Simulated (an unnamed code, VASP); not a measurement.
NaSrCl3: results and run times by method

The system is a crystal of composition NaSrCl3. A run at the HSE06 level (5 atoms, 4×4×4 k mesh) needed 72 s in the unnamed code, on 4 threads of an Arm Neoverse N1.

Cell: 5 atoms, space group Pm-3m, edges of 5.625 Å, angles of 90°, 35.60 Å³ per atom. Single points with forces, stress and bands on a path, run with the unnamed code. Settings: a 4×4×4 k mesh; no spin polarisation. Each one ran with 4 threads of an Arm Neoverse N1.

Method  Basis        Gap (eV)  Pressure (GPa)  Wall time  Notes
PBE     PAW, 420 eV  3.62      0.3             2.4 s      also fields on a grid
r²SCAN  PAW, 500 eV  4.39      0.0             5.7 s
HSE06   PAW, 420 eV  4.88      0.1             72 s

No ratio to PBE is drawn for r²SCAN or HSE06, since the runs differ in settings. From PBE to HSE06 the gap goes from 3.62 to 4.88 eV.

Starting cell: 5 atoms, space group Pm-3m, edges of 5.568 Å, angles of 90°, 34.53 Å³ per atom. Relaxation of cell and atoms, computed with VASP 6.6.1. Settings: plane waves to 550 eV with PAW (Cl, Na_pv, Sr_sv); a 4×4×4 k mesh; no spin polarisation; r²SCAN+rVV10. Result: relaxed volume 35.12 Å³/atom, gap 4.27 eV.

r²SCAN+rVV10 includes a first relaxation with PBE.

The HSE06 run was launched with:
    dft run input.yaml --threads 4 --pin off --max-ram 4608MiB --backend cpu --events-out ev --progress --plain --runs-dir out

Each time is the wall time of a single run on a shared host, where other jobs can slow it. The unnamed code was a development build of December 2026, and later builds may differ in speed. Gaps are read on the k mesh, which can miss the band edges. Results belong to these settings; their convergence is not shown here.
